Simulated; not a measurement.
# Timings for Ru3Co: PBE, r²SCAN and more

The system is a crystal of composition Ru3Co. A run at the r²SCAN level (4 atoms, 18×18×6 k mesh) finished in 2.3 min, on 4 threads of an Intel Xeon at 2.7 GHz. Every run below took under five minutes.

Cell: 4 atoms, space group P-6m2, edges of 2.693, 2.693 and 8.368 Å, angles of 90°, 90° and 120°, 13.14 Å³ per atom. Single points with forces, stress, bands on a path, DOS, Bader charges, populations and fields on a grid, computed with an electronic-structure code. Settings: an 18×18×6 k mesh; spin-polarised. Each run used 4 threads of an Intel Xeon at 2.7 GHz.
- LDA (plane waves to 420 eV with PAW): 82 s; no gap, pressure −16.9 GPa, largest force 0.001 eV/Å, net moment 1.15 μB
- PBE (plane waves to 420 eV with PAW; started from an earlier run): 71 s; no gap, pressure 0.0 GPa, largest force 0.000 eV/Å, net moment 1.29 μB
- r²SCAN (plane waves to 500 eV with PAW): 2.3 min; no gap, pressure −4.8 GPa, largest force 0.233 eV/Å, net moment 1.74 μB

No ratio to PBE is drawn for r²SCAN, since the runs differ in settings.

The r²SCAN run was launched with `dft run input.yaml --threads 4 --pin off --max-ram 8192MiB --backend cpu --events-out ev --progress --plain --runs-dir out`.

Times are wall-clock times, each measured once on a shared host, where other jobs can slow it. The program was a development build of December 2026, and later builds may differ in speed. With spin, its times can include a search for a lower state. Some runs may not have reached the lowest state. Results belong to these settings; their convergence is not shown here.
